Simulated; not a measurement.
# C3H5N: results and run times by method

C3H5N (SMILES C=C=NC) has 9 atoms, and is taken here as neutral and with spin multiplicity 1. A run at the CCSD(T)/def2-TZVPP level (194 basis functions) needed 47 s, on 2 threads of an Arm Neoverse V2. Every run below took under a minute.

Neighbour distances: C–N 1.21 to 1.45 Å, C–C 1.31 Å, C–H 1.08 to 1.09 Å. Single points, run with an electronic-structure code. Hardware for each run: 2 threads of an Arm Neoverse V2.

| Method | Basis | Energy (hartree) | Correlation energy (hartree) | HOMO–LUMO gap (eV) | Dipole (D) | Wall time | Notes |
| --- | --- | --- | --- | --- | --- | --- | --- |
| BLYP-D4 | def2-TZVPP (194 functions) | −172.03622 | – | 4.51 | – | 1.6 s |  |
| revPBE-D4 | def2-TZVPP (194 functions) | −172.06119 | – | 4.54 | – | 1.4 s |  |
| B97M-V | def2-TZVPP (194 functions) | −172.08250 | – | 5.17 | – | 7.0 s |  |
| r²SCAN-D4 | def2-TZVPP (194 functions) | −171.98575 | – | 5.00 | 1.38 | 3.2 s | also forces |
| HSE06-D4 | def2-TZVPP (194 functions) | −171.87175 | – | 6.01 | – | 2.1 s |  |
| PBE0-D4 | def2-TZVPP (194 functions) | −171.88172 | – | 6.80 | – | 2.0 s |  |
| r²SCAN0-D4 | def2-TZVPP (194 functions) | −171.96193 | – | 7.10 | – | 3.5 s |  |
| B2PLYP | def2-TZVPP (194 functions) | −171.93786 | – | – | – | 3.6 s | 4 frozen orbitals |
| MP2 | def2-QZVPP (378 functions) | −171.70897 | −0.72897 | – | – | 15 s | 4 frozen orbitals |
| RPA@PBE | def2-TZVPP (194 functions) | −172.04603 | −1.11463 | – | – | 3.7 s | 4 frozen orbitals |
| CCSD(T) | def2-TZVPP (194 functions) | −171.71683 | −0.74454 | – | – | 47 s | 4 frozen orbitals |

On like hardware and at like settings, B2PLYP/def2-TZVPP took about 2.2 times as long as BLYP-D4/def2-TZVPP, RPA@PBE/def2-TZVPP about 2.3 times and CCSD(T)/def2-TZVPP about 29 times. No ratio to BLYP-D4/def2-TZVPP is drawn for r²SCAN-D4/def2-TZVPP or MP2/def2-QZVPP, since the runs differ in settings.

The CCSD(T)/def2-TZVPP run was launched with `dft run in.yaml --threads 2 --pin off --events-out ev --progress --plain --max-ram 4352MiB`.

Times are wall-clock times, each measured once on a host shared with other jobs, which makes it rough. The times of the program are those of a development build of December 2026. Unless noted, its times include a search for a lower state from other starts. Results belong to these settings; their convergence is not shown here.
